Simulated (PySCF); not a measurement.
# C7H18P2: results and run times by method

C7H18P2 (SMILES CC(C)P(C)CP(C)C) has 27 atoms, and is taken here as neutral and with spin multiplicity 1. An NMR calculation at the PBE0/pcSseg-1 level (257 basis functions) needed 71 s in PySCF, on 1 thread of an Arm Neoverse V1. Every run below took under five minutes.

Neighbour distances: C–P 1.85 to 1.87 Å, C–C 1.52 to 1.53 Å, C–H 1.10 to 1.11 Å. NMR calculations, run with PySCF 2.14.0 (with in-house routines). Settings: pcSseg-1 (257 functions); density fitting. Each run used 1 thread of an Arm Neoverse V1.

| Method | Mean C shielding (ppm) | Mean H shielding (ppm) | HOMO–LUMO gap (eV) | Wall time | Notes |
| --- | --- | --- | --- | --- | --- |
| PBE | 154.5 | 30.13 | 5.35 | 90 s |  |
| PBE0 | 161.8 | 30.13 | 7.42 | 71 s | continuum solvent, water |

No ratio is drawn from the two times, since the runs differ in settings.

Times are wall-clock times, each measured once on a host shared with other jobs, which makes it rough. The results hold for the settings shown, and need not be converged.
